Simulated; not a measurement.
# ZnInSiH4: results and run times by method

ZnInSiH4 (SMILES [SiH3][In+][ZnH]) has 7 atoms, and is taken here with a charge of +1 and with spin multiplicity 1. A run at the CCSD(T)/def2-TZVP level (159 basis functions) needed 28 s, on 2 threads of an Intel Xeon 6975P-C (Granite Rapids).

Neighbour distances: Zn–In 2.68 Å, In–Si 2.62 Å, Zn–H 1.54 Å, Si–H 1.49 Å. Single points, run with an electronic-structure code. Settings: core potential. Hardware for each run: 2 threads of an Intel Xeon 6975P-C (Granite Rapids).
- PBE0 (def2-TZVPD, 186 functions; also forces): 4.5 s; energy −2260.81176 hartree, HOMO–LUMO gap 4.18 eV
- CCSD(T) (def2-TZVP, 159 functions; 14 frozen orbitals): 28 s; energy −2259.07603 hartree, correlation energy −1.01225 hartree

No ratio is drawn from the two times, since the runs differ in settings.

Another geometry was used too. Neighbour distances: Zn–In 2.96 Å, In–Si 2.74 Å, Zn–H 1.59 Å, Si–H 1.48 Å. Single point, computed with an electronic-structure code. Settings: def2-SVP (95 functions); no search from other starts; core potential. r²SCAN-D4 took 0.88 s on 2 threads of an Intel Xeon 6975P-C (Granite Rapids). Result: energy −2260.83537 hartree, HOMO–LUMO gap 3.00 eV.

The CCSD(T)/def2-TZVP run was launched with `dft run input.yaml --threads 2 --pin off --max-ram 4350MiB --events-out events.jsonl --progress --plain --runs-dir runs`.

Each time is the wall time of a single run on a shared host, where other jobs can slow it. The program was a development build of December 2026, and later builds may differ in speed. Unless noted, its times include a search for a lower state from other starts. The results hold for the settings shown, and need not be converged.
